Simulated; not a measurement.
What HF and r²SCAN cost for BP2H6F

BP2H6F (SMILES [BH3-]P[PH2+]F) has 10 atoms, and is taken here as neutral and with spin multiplicity 1. A run at the r²SCAN-D4/def2-SVP level (94 basis functions) needed 5.7 s, on 1 thread of an AMD EPYC (Zen 3).

Neighbour distances include: P–P 2.11 Å, P–F 1.60 Å, B–P 2.07 Å, P–H 1.38 to 1.41 Å. Single points, computed with an electronic-structure code. Hardware for each run: 1 thread of an AMD EPYC (Zen 3).

Method     Basis                    Energy (hartree)  Wall time  Notes
r²SCAN-D4  def2-SVP (94 functions)  −810.53091        5.7 s      no search from other starts
HF         STO-3G (34 functions)    −799.63360        0.55 s

No ratio is drawn from the two times, since the runs differ in settings.

The r²SCAN-D4/def2-SVP run was launched with:
    dft run input.yaml --threads 1 --pin off --max-ram 2610MiB --events-out events.jsonl --progress --plain --runs-dir runs

Each time is the wall time of a single run on a shared host, where other jobs can slow it. The program was a development build of December 2026, and later builds may differ in speed. Unless noted, its times include a search for a lower state from other starts. The results hold for the settings shown, and need not be converged.
